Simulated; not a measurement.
# CH2GaMgN: results and run times by method

CH2GaMgN has 6 atoms, and is taken here as neutral and with spin multiplicity 1. A run at the r²SCAN-D4/def2-SVP level (88 basis functions) needed 3.6 s, on 2 threads of an Intel Xeon at 2.5 GHz (Skylake/Cascade Lake). Every run below took under ten seconds.

Neighbour distances include: Mg–Ga 2.63 Å, Ga–N 1.88 Å, Mg–N 2.36 Å, C–N 1.27 Å. Single points, run with an electronic-structure code. Hardware for each run: 2 threads of an Intel Xeon at 2.5 GHz (Skylake/Cascade Lake).

| Method | Basis | Energy (hartree) | HOMO–LUMO gap (eV) | Wall time | Notes |
| --- | --- | --- | --- | --- | --- |
| r²SCAN-D4 | def2-SVP (88 functions) | −2218.48465 | 1.76 | 3.6 s | no search from other starts |
| HF | STO-3G (39 functions) | −2190.17136 | – | 3.3 s |  |

No ratio is drawn from the two times, since the runs differ in settings.

The r²SCAN-D4/def2-SVP run was launched with `dft run input.yaml --threads 2 --pin off --max-ram 4350MiB --events-out events.jsonl --progress --plain --runs-dir runs`.

Times are wall-clock times, each measured once on a shared host, where other jobs can slow it. The program was a development build of December 2026, and later builds may differ in speed. Unless noted, its times include a search for a lower state from other starts. Results belong to these settings; their convergence is not shown here.
